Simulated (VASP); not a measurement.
Timings for Rb3Na: LDA, r²SCAN and more

The system is a crystal of composition Rb3Na. A run at the r²SCAN level (4 atoms, 7×7×7 k mesh) took 9.3 min in VASP, with 1 MPI rank on an Intel Xeon.

Cell: 4 atoms, space group Fm-3m, edges of 7.546 Å, angles of 60°, 75.96 Å³ per atom. Single points, computed with VASP 6.6.1. Settings: no spin polarisation.

Method  Basis                       k mesh  Gap (eV)  Pressure (GPa)  Wall time  Hardware
LDA     PAW (Na_pv, Rb_sv), 500 eV  6×6×6   none      −0.5            2.2 min    1 MPI rank, Intel Xeon Platinum 8481C (Sapphire Rapids)
PBEsol  PAW (Na_pv, Rb_sv), 500 eV  4×4×4   none      −0.2            48 s       1 MPI rank, Intel Xeon
r²SCAN  PAW (Na_pv, Rb_sv), 550 eV  7×7×7   none      0.0             9.3 min    1 MPI rank, Intel Xeon

No ratio to LDA is drawn for r²SCAN, since the runs differ in hardware and settings. The time of r²SCAN includes a first step with PBE, which took 2.1 min.

Each step of the r²SCAN run was launched with:
    mpirun -np 1 vasp_std > vasp.out

Times are wall-clock times, each measured once on a shared host, where other jobs can slow it. Results belong to these settings; their convergence is not shown here.
